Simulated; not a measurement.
# Timings for NaSb2: PBE, PBE0 and more

NaSb2 has 3 atoms, and is taken here with a charge of +1 and with spin multiplicity 3, which need not be its ground state. A run at the PBE0-D4/def2-TZVP level (132 basis functions) took 9.5 s, on 4 threads of an Arm Neoverse V1. Every run below took under ten seconds.

Neighbour distances: Sb–Sb 2.59 Å, Na–Sb 3.02 Å. Single points, computed with an electronic-structure code. Settings: def2-TZVP (132 functions); unrestricted; no search from other starts; core potential. Each one ran with 4 threads of an Arm Neoverse V1.

| Method | Energy (hartree) | Wall time | Notes |
| --- | --- | --- | --- |
| PBE-D4 | −642.46959 | 2.6 s | started from an earlier run |
| r²SCAN-D4 | −642.74870 | 8.0 s | started from an earlier run |
| PBE0-D4 | −642.50354 | 9.5 s |  |

No ratio to PBE-D4 is drawn for r²SCAN-D4 or PBE0-D4, because of different settings or a start from an earlier run.

The PBE0-D4 run was launched with `dft run in.yaml --threads 4 --pin off --events-out ev --progress --plain --max-ram 3916MiB`.

Times are wall-clock times, each measured once on a host shared with other jobs, which makes it rough. The program was a development build of December 2026, and later builds may differ in speed. Results belong to these settings; their convergence is not shown here.
